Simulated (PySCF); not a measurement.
# C7H12O at 2 levels of theory: results, times and hardware

C7H12O (SMILES OC1CC2CCCC12) has 20 atoms, and is taken here as neutral and with spin multiplicity 1. An NMR calculation at the PBE0/IGLO-II level (248 basis functions) took 19 s in PySCF, on 1 thread of an AMD EPYC 9R14 (Zen 4). Every run below took under a minute.

Neighbour distances: C–O 1.40 Å, C–C 1.52 to 1.55 Å, O–H 0.96 Å, C–H 1.09 Å. NMR calculations, computed with PySCF 2.14.0 (with in-house routines). Settings: density fitting.

| Method | Basis | Mean C shielding (ppm) | Mean H shielding (ppm) | HOMO–LUMO gap (eV) | Wall time | Hardware | Notes |
| --- | --- | --- | --- | --- | --- | --- | --- |
| BP86 | 6-31G* (136 functions) | 150.4 | 30.39 | 6.80 | 28 s | 1 thread, Intel Xeon Platinum 8488C (Sapphire Rapids) | also field gradients |
| PBE0 | IGLO-II (248 functions) | 146.4 | 30.08 | 8.71 | 19 s | 1 thread, AMD EPYC 9R14 (Zen 4) | continuum solvent, acetone |

No ratio is drawn from the two times, since the runs differ in hardware and settings.

Times are wall-clock times, each measured once on a host shared with other jobs, which makes it rough. Results belong to these settings; their convergence is not shown here.
